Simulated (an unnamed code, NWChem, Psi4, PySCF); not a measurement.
How long does full CI take for RbI?

RbI has 2 atoms, and is taken here with a charge of +1 and with spin multiplicity 2. A run at the full CI/STO-3G level (49 basis functions) took 37 s in the unnamed code, on 1 thread of an Arm Neoverse V1.

Neighbour distances: Rb–I 3.18 Å. Single points, computed with the unnamed code. Settings: unrestricted. Each run used 1 thread of an Arm Neoverse V1.

Method    Basis                      Energy (hartree)  Correlation energy (hartree)  Wall time  Notes
BLYP      def2-TZVPP (90 functions)  −321.52102        –                             28 s       core potential
PBE       def2-TZVPP (90 functions)  −321.58982        –                             25 s       core potential
r²SCAN    def2-TZVPP (90 functions)  −321.73895        –                             67 s       core potential
HF        def2-TZVPP (90 functions)  −320.31397        –                             5.4 s      core potential
B3LYP     def2-TZVPP (90 functions)  −321.71518        –                             23 s       core potential
HSE06     def2-TZVPP (90 functions)  −321.61661        –                             43 s       core potential
PBE0      def2-TZVPP (90 functions)  −321.61968        –                             19 s       core potential
PBE-QIDH  def2-TZVPP (90 functions)  −321.41131        –                             28 s       4 frozen orbitals; core potential
MP2       def2-TZVPP (90 functions)  −320.87275        −0.55878                      7.8 s      4 frozen orbitals; core potential
RPA@PBE   def2-TZVPP (90 functions)  −321.04886        −0.74588                      42 s       4 frozen orbitals; core potential
CCSD(T)   def2-TZVPP (90 functions)  −320.86960        −0.55563                      37 s       4 frozen orbitals; core potential
CCSDT     STO-3G (49 functions)      −9758.35300       −0.01997                      7.8 s      32 frozen orbitals
CCSDT(Q)  STO-3G (49 functions)      −9758.35298       −0.01995                      14 s       32 frozen orbitals
full CI   STO-3G (49 functions)      −9758.35298       –                             37 s       32 frozen orbitals

No ratio to PBE/def2-TZVPP is drawn for the higher levels, because of different settings or searches for a lower state. MP2/def2-TZVPP gives 101 % of the correlation energy of CCSD(T)/def2-TZVPP.

The geometry is the same as above. Single points, run with Psi4 1.11. Settings: def2-TZVPP (90 functions); unrestricted; core potential.

Method      Energy (hartree)  Correlation energy (hartree)  Hardware                                             Notes
PBE         −321.58982        –                             1 thread, Intel Xeon Platinum 8259CL (Cascade Lake)
M06-L       −321.78457        –                             1 thread, Intel Xeon 6975P-C (Granite Rapids)        also forces
HF          −320.31397        –                             1 thread, AMD EPYC 7R43 (Zen 3)                      also forces
CAM-B3LYP   −321.58956        –                             1 thread, Intel Xeon 6975P-C (Granite Rapids)        also forces
DSD-PBEP86  −321.20028        –                             1 thread, Intel Xeon Platinum 8259CL (Cascade Lake)  4 frozen orbitals; density fitting for correlation
MP2         −320.87275        −0.55878                      1 thread, AMD EPYC 7R43 (Zen 3)                      4 frozen orbitals
MP3         −320.85155        −0.53758                      1 thread, Intel Xeon Platinum 8259CL (Cascade Lake)  4 frozen orbitals
CCSD        −320.86057        −0.54661                      1 thread, Intel Xeon 6975P-C (Granite Rapids)        4 frozen orbitals

MP2 gives 102 % of the correlation energy of CCSD.

The geometry is the same as above. Single points, computed with NWChem 7.3.0. Settings: def2-TZVPP (90 functions); unrestricted; core potential.

Method  Energy (hartree)  Correlation energy (hartree)  Hardware                                               Notes
PBE     −321.58982        –                             1 thread, Intel Xeon Platinum 8375C (Ice Lake)
r²SCAN  −321.73895        –                             1 thread, Intel Xeon Platinum 8375C (Ice Lake)
HF      −320.31397        –                             1 thread, Intel Xeon Platinum 8488C (Sapphire Rapids)
PBE0    −321.61968        –                             1 thread, Intel Xeon Platinum 8375C (Ice Lake)
B2PLYP  −321.36772        –                             1 thread, Intel Xeon Platinum 8375C (Ice Lake)         4 frozen orbitals
MP2     −320.87275        −0.55878                      1 thread, Intel Xeon Platinum 8488C (Sapphire Rapids)  4 frozen orbitals

The geometry is the same as above. Single points, run with PySCF 2.14.0. Settings: def2-TZVPP (90 functions); unrestricted; core potential. Hardware for each run: 1 thread of an Arm Neoverse V1.

Method   Energy (hartree)  Correlation energy (hartree)  Notes
PBE      −321.58982        –
r²SCAN   −321.73895        –
PBE0     −321.61051        –
B2PLYP   −321.35916        –                             4 frozen orbitals
CCSD(T)  −320.86138        −0.55592                      4 frozen orbitals

The full CI/STO-3G run was launched with:
    dft run input.yaml --threads 1 --pin off --max-ram 2610MiB --events-out events.jsonl --progress --plain --runs-dir runs

Times are wall-clock times, each measured once on a shared host, where other jobs can slow it. The unnamed code was a development build of December 2026, and later builds may differ in speed. Unless noted, its times include a search for a lower state from other starts. The results hold for the settings shown, and need not be converged.
